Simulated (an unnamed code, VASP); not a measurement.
# What HSE06 cost for Ga4Si24P4

The system is an interface cell of composition Ga4Si24P4. A run at the HSE06 level (32 atoms, 4×3×1 k mesh) finished in 4.2 min in the unnamed code, on 7 threads of an Arm Neoverse V2.

Cell: 32 atoms, edges of 3.842, 5.433 and 30.747 Å, angles of 90°. Single point with forces, populations and analysis of states, computed with the unnamed code. Settings: plane waves to 420 eV with PAW; a 4×3×1 k mesh; no spin polarisation. HSE06 took 4.2 min on 7 threads of an Arm Neoverse V2. Result: gap 1.32 eV, largest force 0.106 eV/Å.

The cell is the same as above. Single point with forces and stress, computed with VASP 6.6.1. Settings: plane waves to 400 eV with PAW (Ga_d, P, Si); a 6×4×1 k mesh; no spin polarisation; PBEsol with 1 MPI rank on an AMD EPYC (Zen 5). Result: gap 0.60 eV, largest force 0.013 eV/Å.

The HSE06 run was launched with `dft run in.yaml --threads 7 --pin off --max-ram 13300MiB --runs-dir r --events-out ev --progress --plain`.

Each time is the wall time of a single run on a host shared with other jobs, which makes it rough. The times of the unnamed code are those of a development build of December 2026. Gaps lie between the cell's highest filled and lowest empty level on the k mesh. Results belong to these settings; their convergence is not shown here.
